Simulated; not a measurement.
Timings for CH3OSSi: PBE, CCSD(T) and more

CH3OSSi has 7 atoms, and is taken here with a charge of −1 and with spin multiplicity 1. A run at the CCSD(T)/def2-TZVPPD level (227 basis functions) took 1.9 min, on 2 threads of an Arm Neoverse V2. Every run below took under five minutes.

Neighbour distances: C–S 1.66 Å, C–O 1.19 Å, Si–H 1.53 to 1.69 Å, C–H 1.30 Å. Single points, computed with an electronic-structure code. Settings: def2-TZVPPD (227 functions). Hardware for each run: 2 threads of an Arm Neoverse V2.

Method     Energy (hartree)  Correlation energy (hartree)  HOMO–LUMO gap (eV)  Wall time  Notes
PBE-D4     −802.45955        –                             –                   3.1 s
r²SCAN-D4  −802.78117        –                             –                   7.0 s
B3LYP-D4   −802.94492        –                             –                   4.6 s
PBE0-D4    −802.50288        –                             3.96                4.0 s
ωB97M-V    −802.80074        –                             –                   14 s
CCSD(T)    −801.75052        −0.78477                      –                   1.9 min    12 frozen orbitals

On like hardware and at like settings, r²SCAN-D4 took about 2.3 times as long as PBE-D4, ωB97M-V about 4.5 times and CCSD(T) about 37 times.

The CCSD(T) run was launched with:
    dft run in.yaml --threads 2 --pin off --events-out ev --progress --plain --max-ram 4352MiB

Each time is the wall time of a single run on a host shared with other jobs, which makes it rough. The times of the program are those of a development build of December 2026. Unless noted, its times include a search for a lower state from other starts. Results belong to these settings; their convergence is not shown here.
